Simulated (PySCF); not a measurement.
What OPBE and PBE0 cost for CH3BF2NP

CH3BF2NP (SMILES N#C[BH2-][PH+](F)F) has 9 atoms, and is taken here as neutral and with spin multiplicity 1. An NMR calculation at the PBE0/pcSseg-1 level (124 basis functions) finished in 9.5 s in PySCF, on 1 thread of an Arm Neoverse V1.

Neighbour distances include: P–F 1.59 to 1.60 Å, B–P 1.89 Å, C–N 1.15 Å, B–C 1.55 Å. NMR calculations, run with PySCF 2.14.0 (with in-house routines). Settings: density fitting. Each one ran with 1 thread of an Arm Neoverse V1.

Method  Basis                        Mean C shielding (ppm)  Mean H shielding (ppm)  HOMO–LUMO gap (eV)  Wall time  Notes
OPBE    aug-cc-pVDZ (169 functions)  85.8                    27.31                   4.97                21 s
PBE0    pcSseg-1 (124 functions)     64.2                    27.64                   7.25                9.5 s      also field gradients

No cost ratio is given, since the runs differ in settings.

Each time is the wall time of a single run on a host shared with other jobs, which makes it rough. The results hold for the settings shown, and need not be converged.
